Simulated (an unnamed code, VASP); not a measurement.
# Timings for ZrHBr: r²SCAN

The system is a crystal of composition ZrHBr. A run at the r²SCAN level (6 atoms, 10×8×4 k mesh) finished in 49 s in the unnamed code, on 1 thread of an Arm Neoverse V1.

Starting cell: 6 atoms, space group Pmmn, edges of 4.085, 3.554 and 8.636 Å, angles of 90°, 20.90 Å³ per atom. Relaxation of cell and atoms, run with VASP 6.6.1. Settings: plane waves to 500 eV with PAW (Br, H, Zr_sv); a 5×5×2 k mesh; no spin polarisation; PBE. Result: relaxed volume 21.17 Å³/atom, gap 0.03 eV.

Another cell: 6 atoms, space group Pmmn, edges of 3.381, 3.870 and 10.031 Å, angles of 90°, 21.88 Å³ per atom. Single point with forces and stress, computed with the unnamed code. Settings: plane waves to 500 eV with PAW; a 10×8×4 k mesh; no spin polarisation. r²SCAN took 49 s on 1 thread of an Arm Neoverse V1. Result: no gap, pressure −0.5 GPa, largest force 0.085 eV/Å.

The r²SCAN run was launched with `dft run input.yaml --threads 1 --pin off --max-ram 2560MiB --backend cpu --events-out ev --progress --plain --runs-dir out`.

Each time is the wall time of a single run on a shared host, where other jobs can slow it. The times of the unnamed code are those of a development build of December 2026. Gaps are read on the k mesh, which can miss the band edges. The results hold for the settings shown, and need not be converged.
